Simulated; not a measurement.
# Timings for C3H9BFN: r²SCAN, CCSD(T) and more

C3H9BFN (SMILES CC(F)CBN) has 15 atoms, and is taken here as neutral and with spin multiplicity 1. A run at the CCSD(T)/def2-SVP level (129 basis functions) took 24 s, on 2 threads of an Intel Xeon at 2.7 GHz. Every run below took under a minute.

Neighbour distances include: C–F 1.41 Å, C–C 1.52 Å, B–N 1.40 Å, B–C 1.58 Å. Single points, computed with an electronic-structure code. Each one ran with 2 threads of an Intel Xeon at 2.7 GHz.
- MP2 (def2-TZVPP, 312 functions; 6 frozen orbitals): 12 s; energy −298.67433 hartree, correlation energy −1.08658 hartree
- CCSD(T) (def2-SVP, 129 functions; 6 frozen orbitals): 24 s; energy −298.19907 hartree, correlation energy −0.95632 hartree

No cost ratio is given, since the runs differ in settings.

Another geometry was used too. Neighbour distances include: C–F 1.39 Å, C–C 1.52 Å, B–N 1.38 Å, B–C 1.59 Å. Single point, run with an electronic-structure code. Settings: def2-SVP (129 functions); no search from other starts. r²SCAN-D4 took 1.8 s on 2 threads of an Intel Xeon at 2.7 GHz. Result: energy −298.83876 hartree.

The CCSD(T)/def2-SVP run was launched with `dft run input.yaml --threads 2 --pin off --max-ram 4350MiB --events-out events.jsonl --progress --plain --runs-dir runs`.

Times are wall-clock times, each measured once on a shared host, where other jobs can slow it. The times of the program are those of a development build of December 2026. Unless noted, its times include a search for a lower state from other starts. The results hold for the settings shown, and need not be converged.
